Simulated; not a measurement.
# The cost of calculations on Na7H6

Na7H6 has 13 atoms, and is taken here as neutral and with spin multiplicity 2. A run at the PBE0-D4/def2-TZVP level (260 basis functions) needed 20 s, on 4 threads of an Arm Neoverse V1, building on an earlier run. Every run below took under a minute.

Neighbour distances: Na–Na 3.04 to 3.97 Å, Na–H 2.12 to 2.33 Å. Single points, computed with an electronic-structure code. Settings: def2-TZVP (260 functions); unrestricted; no search from other starts; started from an earlier run. Each run used 4 threads of an Arm Neoverse V1.

| Method | Energy (hartree) | Dipole (D) | Wall time | Notes |
| --- | --- | --- | --- | --- |
| PBE-D4 | −1138.84003 | 2.16 | 11 s | also forces |
| B97M-V | −1139.44628 | – | 44 s |  |
| r²SCAN-D4 | −1139.45664 | – | 24 s |  |
| PBE0-D4 | −1138.95102 | – | 20 s |  |

No ratio to PBE-D4 is drawn for B97M-V, r²SCAN-D4 or PBE0-D4, since the runs differ in settings.

The PBE0-D4 run was launched with `dft run in.yaml --threads 4 --pin off --events-out ev --progress --plain --max-ram 4787MiB`.

Times are wall-clock times, each measured once on a host shared with other jobs, which makes it rough. The program was a development build of December 2026, and later builds may differ in speed. Results belong to these settings; their convergence is not shown here.
